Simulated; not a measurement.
# TiH3O3Br: results and run times by method

TiH3O3Br has 8 atoms, and is taken here as neutral and with spin multiplicity 3, which need not be its ground state. A run at the CCSD(T)/def2-SVP level (120 basis functions) needed 2.7 min, on 2 threads of an Arm Neoverse V2. Every run below took under five minutes.

Neighbour distances: Ti–Br 2.56 Å, Ti–O 1.78 to 2.03 Å, O–H 0.96 to 0.97 Å. Single points, run with an electronic-structure code. Settings: unrestricted. Hardware for each run: 2 threads of an Arm Neoverse V2.

| Method | Basis | Energy (hartree) | Correlation energy (hartree) | Wall time | Notes |
| --- | --- | --- | --- | --- | --- |
| MP2 | def2-TZVPP (247 functions) | −3648.78074 | −1.34919 | 53 s | 17 frozen orbitals |
| CCSD(T) | def2-SVP (120 functions) | −3647.80203 | −1.09044 | 2.7 min | 17 frozen orbitals |

No ratio is drawn from the two times, since the runs differ in settings.

Another geometry was used too. Neighbour distances: Ti–Br 2.39 Å, Ti–O 1.76 Å, O–H 0.96 Å. Single point, computed with an electronic-structure code. Settings: def2-TZVPD (252 functions); unrestricted. PBE0 took 3.0 min on 2 threads of an Arm Neoverse V2. Result: energy −3650.52917 hartree.

The CCSD(T)/def2-SVP run was launched with `dft run input.yaml --threads 2 --pin off --max-ram 5220MiB --events-out events.jsonl --progress --plain --runs-dir runs`.

Times are wall-clock times, each measured once on a shared host, where other jobs can slow it. The times of the program are those of a development build of December 2026. Unless noted, its times include a search for a lower state from other starts. Results belong to these settings; their convergence is not shown here.
